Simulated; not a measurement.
The cost of calculations on Li2SiN3

The system is a crystal of composition Li2SiN3. A run at the r²SCAN level (6 atoms, 12×12×12 k mesh) finished in 72 s, on 1 thread of an Intel Xeon Platinum 8259CL (Cascade Lake). Every run below took under five minutes.

Cell: 6 atoms, space group Imm2, edges of 5.104 Å, angles of 147.3°, 73.6° and 116.2°, 10.58 Å³ per atom. Single points with forces and stress, computed with an electronic-structure code. Settings: a 12×12×12 k mesh; no spin polarisation. Each run used 1 thread of an Intel Xeon Platinum 8259CL (Cascade Lake).

Method  Basis        Gap (eV)  Pressure (GPa)  Largest force (eV/Å)  Wall time  Notes
PBE     PAW, 420 eV  none      0.0             0.004                 3.7 min    also bands on a path, DOS, Bader charges, populations and fields on a grid
r²SCAN  PAW, 500 eV  none      −3.2            0.364                 72 s

No cost ratio is given, since the runs differ in settings.

The r²SCAN run was launched with:
    dft run input.yaml --threads 1 --pin off --max-ram 2560MiB --backend cpu --events-out ev --progress --plain --runs-dir out

Each time is the wall time of a single run on a host shared with other jobs, which makes it rough. The times of the program are those of a development build of December 2026. Results belong to these settings; their convergence is not shown here.
